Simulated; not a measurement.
# What PBE and CCSD(T) cost for SiN2H10

SiN2H10 has 13 atoms, and is taken here as neutral and with spin multiplicity 1. A run at the CCSD(T)/def2-TZVPP level (244 basis functions) took 1.7 min, on 4 threads of an Arm Neoverse V1. Every run below took under five minutes.

Neighbour distances: Si–N 1.84 Å, Si–H 1.50 to 1.73 Å, N–H 1.01 to 1.13 Å. No bond of normal length joins SiNH6 and NH4, which come within 1.37 Å. The geometry comes from a search for a transition state. Single points, run with an electronic-structure code. Each run used 4 threads of an Arm Neoverse V1.

| Method | Basis | Energy (hartree) | Correlation energy (hartree) | HOMO–LUMO gap (eV) | Wall time | Notes |
| --- | --- | --- | --- | --- | --- | --- |
| BLYP-D4 | def2-TZVPP (244 functions) | −404.95519 | – | – | 1.8 s |  |
| PBE-D4 | def2-TZVPP (244 functions) | −404.70910 | – | – | 1.6 s |  |
| B97M-V | def2-TZVPP (244 functions) | −404.90846 | – | – | 7.5 s |  |
| r²SCAN-D4 | def2-TZVPP (244 functions) | −404.91007 | – | – | 3.2 s |  |
| HF | STO-3G (29 functions) | −398.68550 | – | – | 0.15 s |  |
| B3LYP-D4 | def2-TZVPP (244 functions) | −405.04731 | – | – | 3.0 s |  |
| PBE0-D4 | def2-TZVPP (244 functions) | −404.74795 | – | 5.57 | 2.5 s |  |
| ωB97M-V | def2-TZVPP (244 functions) | −404.89811 | – | – | 8.0 s |  |
| B2PLYP | def2-TZVPP (244 functions) | −404.77544 | – | – | 7.0 s | 7 frozen orbitals |
| MP2 | def2-QZVPP (484 functions) | −404.31989 | −0.69412 | – | 31 s | 7 frozen orbitals |
| RPA@PBE | def2-TZVPP (244 functions) | −404.68999 | −1.12439 | – | 7.0 s | 7 frozen orbitals |
| CCSD(T) | def2-TZVPP (244 functions) | −404.33169 | −0.72113 | – | 1.7 min | 7 frozen orbitals |

At the same numerical settings on the same kind of machine, B2PLYP/def2-TZVPP took about 4.2 times as long as PBE-D4/def2-TZVPP, RPA@PBE/def2-TZVPP about 4.2 times and CCSD(T)/def2-TZVPP about 61 times. No ratio to PBE-D4/def2-TZVPP is drawn for MP2/def2-QZVPP, since the runs differ in settings.

The CCSD(T)/def2-TZVPP run was launched with `dft run in.yaml --threads 4 --pin off --events-out ev --progress --plain --max-ram 9574MiB`.

Each time is the wall time of a single run on a shared host, where other jobs can slow it. The program was a development build of December 2026, and later builds may differ in speed. Unless noted, its times include a search for a lower state from other starts. The results hold for the settings shown, and need not be converged.
